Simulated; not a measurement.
CH3Cl4NW at 3 levels of theory: results, times and hardware

CH3Cl4NW has 10 atoms, and is taken here with a charge of −1 and with spin multiplicity 2. A run at the PBE0-D4/def2-TZVPD level (328 basis functions) needed 30 s, on 4 threads of an Arm Neoverse V1. Every run below took under a minute.

Neighbour distances: W–Cl 2.33 Å, W–N 1.72 Å, C–N 1.41 Å, C–H 1.11 Å. Single points, run with an electronic-structure code. Settings: def2-TZVPD (328 functions); unrestricted; no search from other starts; core potential. Hardware for each run: 4 threads of an Arm Neoverse V1.

Method   Energy (hartree)  Wall time  Notes
PBE-D4   −2002.19071       15 s       started from an earlier run
LC-ωPBE  −2002.44132       22 s       started from an earlier run
PBE0-D4  −2002.28297       30 s

No ratio to PBE-D4 is drawn for LC-ωPBE or PBE0-D4, because of different settings or a start from an earlier run. The highest filled level lies above zero in at least one run, where the extra charge is then held only by the finite basis.

The PBE0-D4 run was launched with:
    dft run in.yaml --threads 4 --pin off --events-out ev --progress --plain --max-ram 4787MiB

Each time is the wall time of a single run on a shared host, where other jobs can slow it. The times of the program are those of a development build of December 2026. The results hold for the settings shown, and need not be converged.
